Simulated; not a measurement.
# How long does r²SCAN take for C4H5BrClF?

C4H5BrClF (SMILES FCC(Cl)C=CBr) has 12 atoms, and is taken here as neutral and with spin multiplicity 1. A run at the r²SCAN-D4/def2-SVP level (145 basis functions) needed 1.2 s, on 4 threads of an Intel Xeon Platinum 8375C (Ice Lake). Every run below took under ten seconds.

Neighbour distances include: C–Br 1.88 Å, C–Cl 1.81 Å, C–F 1.37 Å, C–C 1.32 to 1.52 Å. Single points, run with an electronic-structure code. Each one ran with 4 threads of an Intel Xeon Platinum 8375C (Ice Lake).

| Method | Basis | Energy (hartree) | Wall time | Notes |
| --- | --- | --- | --- | --- |
| r²SCAN-D4 | def2-SVP (145 functions) | −3288.77969 | 1.2 s | no search from other starts |
| HF | STO-3G (57 functions) | −3249.77759 | 0.22 s |  |

No ratio is drawn from the two times, since the runs differ in settings.

The r²SCAN-D4/def2-SVP run was launched with `dft run input.yaml --threads 4 --pin off --max-ram 7830MiB --events-out events.jsonl --progress --plain --runs-dir runs`.

Each time is the wall time of a single run on a shared host, where other jobs can slow it. The program was a development build of December 2026, and later builds may differ in speed. Unless noted, its times include a search for a lower state from other starts. Results belong to these settings; their convergence is not shown here.
